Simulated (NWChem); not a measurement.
# How long does B3LYP take for CH8NSi2?

CH8NSi2 (SMILES CN([SiH2])[SiH3]) has 12 atoms, and is taken here as neutral and with spin multiplicity 2. A run at the B3LYP/6-31G* level (84 basis functions) took 92 s in NWChem, on 1 thread of an AMD EPYC 7B13 (Zen 3). Every run below took under five minutes.

Neighbour distances: Si–N 1.73 Å, C–N 1.46 Å, Si–H 1.48 to 1.50 Å, C–H 1.09 to 1.10 Å. Single points with forces, computed with NWChem 7.3.0. Settings: unrestricted. Each run used 1 thread of an AMD EPYC 7B13 (Zen 3).

| Method | Basis | Energy (hartree) | Dipole (D) | Wall time | Notes |
| --- | --- | --- | --- | --- | --- |
| HF | 3-21G (60 functions) | −671.22202 | 0.96 | 7.8 s |  |
| B3LYP | 6-31G* (84 functions) | −676.63264 | 1.15 | 92 s | Cartesian functions |

No cost ratio is given, since the runs differ in settings.

The B3LYP/6-31G* run was launched with `nwchem geom.nw > geom.out`.

Each time is the wall time of a single run on a host shared with other jobs, which makes it rough. The results hold for the settings shown, and need not be converged.
